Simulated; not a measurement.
# How long does r²SCAN take for GaCl?

The system is a crystal of composition GaCl. A run at the r²SCAN level (2 atoms, 10×10×10 k mesh) needed 4.8 s, on 1 thread of an Intel Xeon 6975P-C (Granite Rapids), building on an earlier run. Every run below took under a minute.

Cell: 2 atoms, space group Fm-3m, edges of 4.312 Å, angles of 120°, 120° and 90°, 28.35 Å³ per atom. Single points, computed with an electronic-structure code. Settings: a 10×10×10 k mesh; no spin polarisation. Hardware for each run: 1 thread of an Intel Xeon 6975P-C (Granite Rapids).

| Method | Basis | Gap (eV) | Pressure (GPa) | Wall time | Notes |
| --- | --- | --- | --- | --- | --- |
| PBE | PAW, 420 eV | 1.79 | 0.0 | 11 s | also forces, stress, bands on a path, DOS, Bader charges and populations |
| PBEsol | PAW, 420 eV | 1.64 | −2.0 | 12 s | also forces, stress, bands on a path, DOS, Bader charges, populations and fields on a grid |
| r²SCAN | PAW, 500 eV | 2.00 | – | 4.8 s | started from an earlier run; also analysis of states |

No ratio to PBE is drawn for r²SCAN, since the runs differ in settings.

The r²SCAN run was launched with `dft run input.yaml --threads 1 --pin off --max-ram 2048MiB --backend cpu --events-out ev --progress --plain --runs-dir out`.

Times are wall-clock times, each measured once on a host shared with other jobs, which makes it rough. The program was a development build of December 2026, and later builds may differ in speed. Gaps are read on the k mesh, which can miss the band edges. The results hold for the settings shown, and need not be converged.
